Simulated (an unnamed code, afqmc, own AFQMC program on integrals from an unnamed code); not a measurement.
# SiNH at 13 levels of theory: results, times and hardware

SiNH has 3 atoms, and is taken here as neutral and with spin multiplicity 5, which need not be its ground state. A run at the CCSD(T)/def2-QZVPP level (157 basis functions) finished in 18 s in the unnamed code, on one NVIDIA H100 GPU and 1 thread of an AMD EPYC 7R13 (Zen 3).

Neighbour distances: Si–N 1.70 Å, N–H 1.02 Å. Single points, run with the unnamed code.

| Method | Basis | Energy (hartree) | Correlation energy (hartree) | Wall time | Hardware | Notes |
| --- | --- | --- | --- | --- | --- | --- |
| PBE | cc-pVDZ (37 functions) | −344.37122 | – | 0.90 s | 1 thread, AMD EPYC 7R13 (Zen 3) | unrestricted |
| r²SCAN | cc-pVDZ (37 functions) | −344.53830 | – | 1.3 s | 1 thread, AMD EPYC 7R13 (Zen 3) | unrestricted |
| HF | cc-pVDZ (37 functions) | −343.78293 | – | 0.39 s | 1 thread, AMD EPYC 7R13 (Zen 3) | unrestricted |
| B3LYP | cc-pVDZ (37 functions) | −344.59878 | – | 0.72 s | 1 thread, AMD EPYC 7R13 (Zen 3) | unrestricted |
| PBE0 | cc-pVDZ (37 functions) | −344.40412 | – | 0.75 s | 1 thread, AMD EPYC 7R13 (Zen 3) | unrestricted |
| ωB97M-V | cc-pVDZ (37 functions) | −344.53378 | – | 2.8 s | 1 thread, AMD EPYC 7R13 (Zen 3) | unrestricted |
| B2PLYP | cc-pVDZ (37 functions) | −344.40380 | – | 0.91 s | 1 thread, AMD EPYC 7R13 (Zen 3) | 6 frozen orbitals; unrestricted |
| RPA@PBE | cc-pVDZ (37 functions) | −344.08647 | −0.32554 | 1.5 s | 1 thread, AMD EPYC 7R13 (Zen 3) | 6 frozen orbitals; unrestricted |
| CCSD(T) | cc-pVDZ (37 functions) | −343.98157 | −0.19864 | 1.5 s | 1 thread, AMD EPYC 7R13 (Zen 3) | 6 frozen orbitals; unrestricted |
| CCSD(T) | def2-QZVPP (157 functions) | −344.09184 | −0.26344 | 18 s | 1 × NVIDIA H100 + 1 thread, AMD EPYC 7R13 (Zen 3) | 6 frozen orbitals; unrestricted |
| CCSDT(Q) | cc-pVDZ (37 functions) | −343.98293 | −0.20000 | 9.5 s | 1 thread, AMD EPYC 7R13 (Zen 3) | 6 frozen orbitals; unrestricted |
| CCSDTQ | cc-pVDZ (37 functions) | −343.98290 | −0.19997 | 43 s | 1 × NVIDIA H100 + 2 threads, AMD EPYC 7R13 (Zen 3) | 6 frozen orbitals; unrestricted |
| full CI | 6-31G (24 functions) | −343.82879 | – | 22 s | 1 × NVIDIA H100 + 2 threads, AMD EPYC 7R13 (Zen 3) | 6 frozen orbitals; restricted open-shell |

No ratio to PBE/cc-pVDZ is drawn for the higher levels, because of different hardware or settings or searches for a lower state. CCSDTQ/cc-pVDZ lies 1.33 millihartree below CCSD(T)/cc-pVDZ.

The geometry is the same as above. Single point, computed with afqmc (an in-house AFQMC program). Settings: cc-pVDZ (37 functions); unrestricted; 10 correlated electrons; integrals made beforehand. AFQMC/HF (phaseless, with the HF trial state; statistical error 0.76 millihartree) result: energy −343.98146 hartree.

The CCSD(T)/def2-QZVPP run was launched with `dft run in.yaml --threads 1 --pin off --events-out ev --progress --plain --max-ram 15360MiB --backend cuda --devices 0, --max-vram 18GiB`.

Each time is the wall time of a single run on a host shared with other jobs, which makes it rough. Other jobs may have used the GPU too. The unnamed code was a development build of December 2026, and later builds may differ in speed. Unless noted, its times include a search for a lower state from other starts. Results belong to these settings; their convergence is not shown here.
